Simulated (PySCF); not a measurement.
Timings for C3H3NS: BHandHLYP, PBE0 and more

C3H3NS has 8 atoms, and is taken here with a charge of −1 and with spin multiplicity 2. A run at the PBE0-D3(BJ)/ma-def2-TZVP level (199 basis functions) took 37 s in PySCF, on 1 thread of an Arm Neoverse V1. Every run below took under a minute.

Neighbour distances: C–S 1.72 to 1.73 Å, C–N 1.30 to 1.37 Å, C–C 1.37 Å, C–H 1.09 Å. Single points, run with PySCF 2.14.0 (with in-house routines). Settings: ma-def2-TZVP (199 functions); unrestricted; density fitting.

Method        Energy (hartree)  Wall time  Hardware
BHandHLYP     −568.97814        20 s       1 thread, Arm Neoverse V1
PBE0-D3(BJ)   −568.76386        37 s       1 thread, Arm Neoverse V1
ωB97X-D3(BJ)  −569.17219        44 s       1 thread, Arm Neoverse N1

No ratio to BHandHLYP is drawn for ωB97X-D3(BJ), since the runs differ in hardware. The highest filled level lies above zero in at least one run, where the extra charge is then held only by the finite basis.

Each time is the wall time of a single run on a shared host, where other jobs can slow it. Results belong to these settings; their convergence is not shown here.
